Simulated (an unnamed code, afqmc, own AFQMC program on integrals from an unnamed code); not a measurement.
The cost of calculations on HSCl

HSCl has 3 atoms, and is taken here as neutral and with spin multiplicity 3, which need not be its ground state. A run at the AFQMC/HF/cc-pVTZ level (82 basis functions) finished in afqmc, on one NVIDIA H100 GPU and 2 threads of an AMD EPYC 7R13 (Zen 3), building on an earlier run.

Neighbour distances: Cl–H 1.61 Å, S–H 1.38 Å. The geometry need not be a minimum. Single points, run with the unnamed code.

Method          Basis                       Energy (hartree)  Correlation energy (hartree)  Wall time  Hardware                                           Notes
PBE             cc-pVDZ (41 functions)      −858.53436        –                             4.3 s      1 thread, Arm Neoverse V2                          unrestricted
B97M-V          cc-pVDZ (41 functions)      −858.66779        –                             39 s       1 thread, Arm Neoverse V2                          unrestricted
r²SCAN          cc-pVDZ (41 functions)      −858.83314        –                             26 s       1 thread, Arm Neoverse V2                          unrestricted
HF              cc-pVDZ (41 functions)      −857.53378        –                             0.99 s     1 thread, Arm Neoverse V2                          unrestricted
B3LYP           cc-pVDZ (41 functions)      −858.92385        –                             8.0 s      1 thread, Arm Neoverse V2                          unrestricted
PBE0            cc-pVDZ (41 functions)      −858.59707        –                             7.0 s      1 thread, Arm Neoverse V2                          unrestricted
ωB97M-V         cc-pVDZ (41 functions)      −858.83200        –                             22 s       1 thread, Arm Neoverse V2                          unrestricted
B2PLYP          cc-pVDZ (41 functions)      −858.60062        –                             6.0 s      1 thread, Arm Neoverse V2                          10 frozen orbitals; unrestricted
MP2             def2-SVPD (62 functions)    −857.52635        −0.25938                      3.3 s      1 thread, Arm Neoverse V2                          10 frozen orbitals; unrestricted
RPA@PBE         cc-pVDZ (41 functions)      −857.95178        −0.48909                      7.5 s      1 thread, Arm Neoverse V2                          10 frozen orbitals; unrestricted
SC-NEVPT2(4,4)  cc-pVDZ (41 functions)      −857.77738        –                             5.5 s      1 thread, Arm Neoverse V2                          frozen core; restricted open-shell
CCSD(T)         cc-pVDZ (41 functions)      −857.81515        −0.28137                      7.0 s      1 thread, Arm Neoverse V2                          10 frozen orbitals; unrestricted
CCSD(T)         def2-QZVPP (170 functions)  −857.99815        −0.42495                      18 s       1 × NVIDIA H100 + 1 thread, AMD EPYC 7R13 (Zen 3)  10 frozen orbitals; unrestricted
CCSDT(Q)        cc-pVDZ (41 functions)      −857.81644        −0.28266                      19 s       1 thread, Arm Neoverse V2                          10 frozen orbitals; unrestricted

No ratio to PBE/cc-pVDZ is drawn for the higher levels, because of different hardware or settings or searches for a lower state. CCSDT(Q)/cc-pVDZ lies 1.29 millihartree below CCSD(T)/cc-pVDZ.

The geometry is the same as above. Single point, computed with afqmc (an in-house AFQMC program). Settings: cc-pVTZ (82 functions); unrestricted; 14 correlated electrons; integrals made beforehand. AFQMC/HF (phaseless, with the HF trial state; statistical error 1.06 millihartree), on one NVIDIA H100 GPU and 2 threads of an AMD EPYC 7R13 (Zen 3). Result: energy −857.95119 hartree.

The AFQMC/HF/cc-pVTZ run was launched with:
    afqmc ham --method phaseless --trial hf --walkers 2600 --populations 20 --least-time 40 --time-step 0.005 --steps-per-block 20 --equilibration-blocks 112 --max-blocks 4000 --target-error 0.0011 --factor-cut 1e-05 --start spin_pure --seed 349 --taylor-order 6

Times are wall-clock times, each measured once on a shared host, where other jobs can slow it. Other jobs may have used the GPU too. The times of the unnamed code are those of a development build of December 2026. Unless noted, its times include a search for a lower state from other starts. Results belong to these settings; their convergence is not shown here.
